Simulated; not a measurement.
# What PBE and r²SCAN cost for SrTa2O5

The system is a crystal of composition SrTa2O5. A run at the r²SCAN level (8 atoms, 8×8×8 k mesh) needed 53 s, on 1 thread of an Arm Neoverse V1.

Cell: 8 atoms, space group Cmmm, edges of 6.483, 6.483 and 3.975 Å, angles of 90°, 90° and 142.8°, 12.63 Å³ per atom. Single points with forces and stress, run with an electronic-structure code. Settings: an 8×8×8 k mesh; no spin polarisation. Hardware for each run: 1 thread of an Arm Neoverse V1.
- PBE (plane waves to 420 eV with PAW; also bands on a path, DOS, Bader charges, populations and fields on a grid): 3.5 min; no gap, pressure 0.0 GPa, largest force 0.001 eV/Å
- r²SCAN (plane waves to 500 eV with PAW): 53 s; no gap, pressure −4.8 GPa, largest force 0.111 eV/Å

No ratio is drawn from the two times, since the runs differ in settings.

The r²SCAN run was launched with `dft run input.yaml --threads 1 --pin off --max-ram 2560MiB --backend cpu --events-out ev --progress --plain --runs-dir out`.

Each time is the wall time of a single run on a host shared with other jobs, which makes it rough. The times of the program are those of a development build of December 2026. The results hold for the settings shown, and need not be converged.
